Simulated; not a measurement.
# What PBE and CCSD(T) cost for PH3SO2

PH3SO2 (SMILES O=S=O.P) has 7 atoms, and is taken here as neutral and with spin multiplicity 1. A run at the CCSD(T)/def2-TZVPPD level (230 basis functions) needed 52 s, on 4 threads of an Intel Xeon Platinum 8259CL (Cascade Lake).

Neighbour distances: S–O 1.43 Å, P–H 1.42 Å. No bond of normal length joins SO2 and PH3, which come within 3.28 Å. Single points, computed with an electronic-structure code. Hardware for each run: 4 threads of an Intel Xeon Platinum 8259CL (Cascade Lake).

| Method | Basis | Energy (hartree) | Correlation energy (hartree) | HOMO–LUMO gap (eV) | Wall time | Notes |
| --- | --- | --- | --- | --- | --- | --- |
| PBE-D4 | def2-TZVPPD (230 functions) | −891.39702 | – | – | 1.8 s |  |
| revPBE-D4 | def2-TZVPPD (230 functions) | −891.70735 | – | – | 1.6 s |  |
| B97M-V | def2-TZVPPD (230 functions) | −891.62887 | – | – | 5.5 s |  |
| r²SCAN-D4 | def2-TZVPPD (230 functions) | −891.74410 | – | – | 2.8 s |  |
| HF | STO-3G (31 functions) | −879.23983 | – | – | 0.15 s |  |
| HSE06-D4 | def2-TZVPPD (230 functions) | −891.41807 | – | – | 2.5 s |  |
| PBE0-D4 | def2-TZVPPD (230 functions) | −891.43896 | – | 5.25 | 2.6 s |  |
| ωB97M-V | def2-TZVPPD (230 functions) | −891.77764 | – | – | 6.5 s |  |
| B2PLYP | def2-TZVPPD (230 functions) | −891.52583 | – | – | 4.8 s | 12 frozen orbitals |
| MP2 | def2-QZVPPD (386 functions) | −890.71389 | −0.89541 | – | 13 s | 12 frozen orbitals |
| CCSD(T) | def2-TZVPPD (230 functions) | −890.68476 | −0.89533 | – | 52 s | 12 frozen orbitals |

With matching settings and hardware, ωB97M-V/def2-TZVPPD took about 3.7 times as long as PBE-D4/def2-TZVPPD, B2PLYP/def2-TZVPPD about 2.7 times and CCSD(T)/def2-TZVPPD about 29 times. No ratio to PBE-D4/def2-TZVPPD is drawn for MP2/def2-QZVPPD, since the runs differ in settings.

The CCSD(T)/def2-TZVPPD run was launched with `dft run in.yaml --threads 4 --pin off --events-out ev --progress --plain --max-ram 9574MiB`.

Each time is the wall time of a single run on a shared host, where other jobs can slow it. The program was a development build of December 2026, and later builds may differ in speed. Unless noted, its times include a search for a lower state from other starts. The results hold for the settings shown, and need not be converged.
